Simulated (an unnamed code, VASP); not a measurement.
# What r²SCAN cost for WMoSe4

The system is a crystal of composition WMoSe4. A relaxation of cell and atoms at the r²SCAN+rVV10 level (6 atoms, 8×8×4 k mesh) needed 2.7 min in the unnamed code, on 2 threads of an AMD EPYC 7R13 (Zen 3).

Starting cell: 6 atoms, space group C2/m, edges of 7.471, 7.471 and 5.615 Å, angles of 111.5°, 111.5° and 25°, 20.49 Å³ per atom. Relaxation of cell and atoms, computed with the unnamed code. Settings: plane waves to 500 eV with PAW; an 8×8×4 k mesh; no spin polarisation. r²SCAN+rVV10 took 2.7 min on 2 threads of an AMD EPYC 7R13 (Zen 3). Result: relaxed volume 20.58 Å³/atom, no gap.

The cell is the same as at the start above. Single point with forces and stress, run with VASP 6.6.1. Settings: plane waves to 500 eV with PAW (Mo_sv, Se, W_sv); a 6×6×4 k mesh; no spin polarisation; PBEsol with 1 MPI rank on an Intel Xeon. Result: no gap, pressure 0.3 GPa, largest force 0.050 eV/Å.

The r²SCAN+rVV10 run was launched with `dft run input.yaml --threads 2 --pin off --max-ram 29491MiB --backend cpu --events-out ev --progress --plain --runs-dir out`.

Times are wall-clock times, each measured once on a host shared with other jobs, which makes it rough. The unnamed code was a development build of December 2026, and later builds may differ in speed. The results hold for the settings shown, and need not be converged.
